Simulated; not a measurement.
# What PBE and PBE0 cost for C12H6Cu2F12N2O8

C12H6Cu2F12N2O8 has 42 atoms, and is taken here with a charge of +1 and with spin multiplicity 4, which need not be its ground state. A run at the PBE0-D4/def2-SVP level (568 basis functions) took 21 s, on one NVIDIA H100 GPU and 2 threads of an AMD EPYC 7R13 (Zen 3).

Neighbour distances include: Cu–Cu 2.65 Å, Cu–O 2.00 to 2.04 Å, Cu–N 2.18 Å, C–F 1.34 to 1.35 Å. Single points, run with an electronic-structure code. Settings: def2-SVP (568 functions); unrestricted; no search from other starts; density fitting. Each run used one NVIDIA H100 GPU and 2 threads of an AMD EPYC 7R13 (Zen 3).
- PBE-D4 (started from an earlier run): 13 s; energy −5646.20230 hartree
- r²SCAN-D4 (started from an earlier run): 13 s; energy −5647.92280 hartree
- PBE0-D4: 21 s; energy −5646.10002 hartree

No ratio to PBE-D4 is drawn for r²SCAN-D4 or PBE0-D4, because of different settings or a start from an earlier run.

The PBE0-D4 run was launched with `dft run in.yaml --threads 2 --pin off --events-out ev --progress --plain --max-ram 32768MiB --backend cuda --devices 0, --max-vram 18GiB`.

Each time is the wall time of a single run on a host shared with other jobs, which makes it rough. Other jobs may have used the GPU too. The times of the program are those of a development build of December 2026. The results hold for the settings shown, and need not be converged.
